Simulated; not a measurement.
# AlBP at 10 levels of theory: results, times and hardware

AlBP has 3 atoms, and is taken here with a charge of +1 and with spin multiplicity 3, which need not be its ground state. A run at the CCSDT(Q)/cc-pVTZ level (98 basis functions) needed 46 s, on one NVIDIA H100 GPU and 2 threads of an AMD EPYC 7R13 (Zen 3).

Neighbour distances: B–P 1.67 Å, Al–B 2.00 Å. Single points, computed with an electronic-structure code. Settings: cc-pVTZ (98 functions); unrestricted.

| Method | Energy (hartree) | Correlation energy (hartree) | Wall time | Hardware | Notes |
| --- | --- | --- | --- | --- | --- |
| PBE | −607.91452 | – | 11 s | 1 × NVIDIA H100 + 2 threads, AMD EPYC 7R13 (Zen 3) |  |
| r²SCAN | −608.17450 | – | 13 s | 1 × NVIDIA H100 + 2 threads, AMD EPYC 7R13 (Zen 3) |  |
| HF | −607.01029 | – | 12 s | 1 thread, AMD EPYC 7R13 (Zen 3) |  |
| B3LYP | −608.28726 | – | 6.5 s | 1 × NVIDIA H100 + 2 threads, AMD EPYC 7R13 (Zen 3) |  |
| PBE0 | −607.96514 | – | 6.5 s | 1 × NVIDIA H100 + 2 threads, AMD EPYC 7R13 (Zen 3) |  |
| ωB97M-V | −608.20282 | – | 6.5 s | 1 × NVIDIA H100 + 2 threads, AMD EPYC 7R13 (Zen 3) |  |
| B2PLYP | −607.98491 | – | 9.0 s | 1 × NVIDIA H100 + 2 threads, AMD EPYC 7R13 (Zen 3) | 11 frozen orbitals |
| RPA@PBE | −607.42560 | −0.44817 | 13 s | 1 × NVIDIA H100 + 2 threads, AMD EPYC 7R13 (Zen 3) | 11 frozen orbitals |
| CCSD(T) | −607.27918 | −0.26888 | 13 s | 1 × NVIDIA H100 + 2 threads, AMD EPYC 7R13 (Zen 3) | 11 frozen orbitals |
| CCSDT(Q) | −607.28337 | −0.27307 | 46 s | 1 × NVIDIA H100 + 2 threads, AMD EPYC 7R13 (Zen 3) | 11 frozen orbitals |

No ratio to PBE is drawn for the higher levels, because of searches for a lower state. ⟨S²⟩ of the unrestricted determinant reaches 2.32, against 2.00 for a pure spin state. CCSDT(Q) lies 4.19 millihartree below CCSD(T). The T1 diagnostic reaches 0.077, so coupled cluster is less dependable here than usual.

The CCSDT(Q) run was launched with `dft run in.yaml --threads 2 --pin off --events-out ev --progress --plain --max-ram 24576MiB --backend cuda --devices 0, --max-vram 18GiB`.

Each time is the wall time of a single run on a shared host, where other jobs can slow it. Other jobs may have used the GPU too. The times of the program are those of a development build of December 2026. Unless noted, its times include a search for a lower state from other starts. Results belong to these settings; their convergence is not shown here.
